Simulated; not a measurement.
AlB2H4F: results and run times by method

AlB2H4F has 8 atoms, and is taken here as neutral and with spin multiplicity 1. A run at the r²SCAN-D4/def2-SVP level (80 basis functions) took 0.85 s, on 2 threads of an Intel Xeon Platinum 8488C (Sapphire Rapids).

Neighbour distances include: Al–B 2.05 to 2.32 Å, B–F 1.36 Å, B–B 1.67 Å, Al–H 1.61 Å. Single points, computed with an electronic-structure code. Hardware for each run: 2 threads of an Intel Xeon Platinum 8488C (Sapphire Rapids).

Method     Basis                    Energy (hartree)  Wall time  Notes
r²SCAN-D4  def2-SVP (80 functions)  −394.05258        0.85 s     no search from other starts
HF         STO-3G (28 functions)    −388.09340        0.10 s

No cost ratio is given, since the runs differ in settings.

The r²SCAN-D4/def2-SVP run was launched with:
    dft run input.yaml --threads 2 --pin off --max-ram 4350MiB --events-out events.jsonl --progress --plain --runs-dir runs

Each time is the wall time of a single run on a shared host, where other jobs can slow it. The program was a development build of December 2026, and later builds may differ in speed. Unless noted, its times include a search for a lower state from other starts. The results hold for the settings shown, and need not be converged.
